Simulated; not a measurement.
# Timings for Pb3S8: PBE and PBE0

Pb3S8 has 11 atoms, and is taken here with a charge of −1 and with spin multiplicity 2. A run at the PBE0-D4/def2-SVP level (222 basis functions) took 46 s, on 4 threads of an Intel Xeon at 2.5 GHz, building on an earlier run. Every run below took under a minute.

Neighbour distances: Pb–S 2.61 to 3.02 Å, S–S 2.04 to 2.19 Å. Single points, computed with an electronic-structure code. Settings: def2-SVP (222 functions); unrestricted; no search from other starts; core potential; started from an earlier run. Each one ran with 4 threads of an Intel Xeon at 2.5 GHz.

| Method | Energy (hartree) | Wall time |
| --- | --- | --- |
| PBE-D4 | −3762.35604 | 21 s |
| PBE0-D4 | −3762.48520 | 46 s |

No ratio is drawn from the two times, because of a start from an earlier run.

The PBE0-D4 run was launched with `dft run in.yaml --threads 4 --pin off --events-out ev --progress --plain --max-ram 6963MiB`.

Each time is the wall time of a single run on a shared host, where other jobs can slow it. The times of the program are those of a development build of December 2026. Results belong to these settings; their convergence is not shown here.
